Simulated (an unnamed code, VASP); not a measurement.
# BC7 at 2 levels of theory: results, times and hardware

The system is a crystal of composition BC7. A run at the r²SCAN level (8 atoms, 15×15×15 k mesh) finished in 47 s in the unnamed code, on 4 threads of an Intel Xeon at 2.5 GHz (Skylake/Cascade Lake).

Cell: 8 atoms, space group R3m, edges of 8.555 Å, angles of 16.9°, 5.76 Å³ per atom. Single point, run with the unnamed code. Settings: plane waves to 600 eV with PAW; a 15×15×15 k mesh; no spin polarisation. r²SCAN took 47 s on 4 threads of an Intel Xeon at 2.5 GHz (Skylake/Cascade Lake). Result: no gap.

Starting cell: 8 atoms, space group R3m, edges of 4.756 Å, angles of 64°, 10.35 Å³ per atom. Relaxation of cell and atoms, run with VASP 6.6.1. Settings: plane waves to 600 eV with PAW (B, C); a 12×12×12 k mesh; no spin polarisation; PBE. Result: relaxed volume 10.35 Å³/atom, no gap.

The r²SCAN run was launched with `dft run input.yaml --threads 4 --pin off --max-ram 14336MiB --backend cpu --events-out ev --progress --plain --runs-dir out`.

Times are wall-clock times, each measured once on a shared host, where other jobs can slow it. The times of the unnamed code are those of a development build of December 2026. The results hold for the settings shown, and need not be converged.
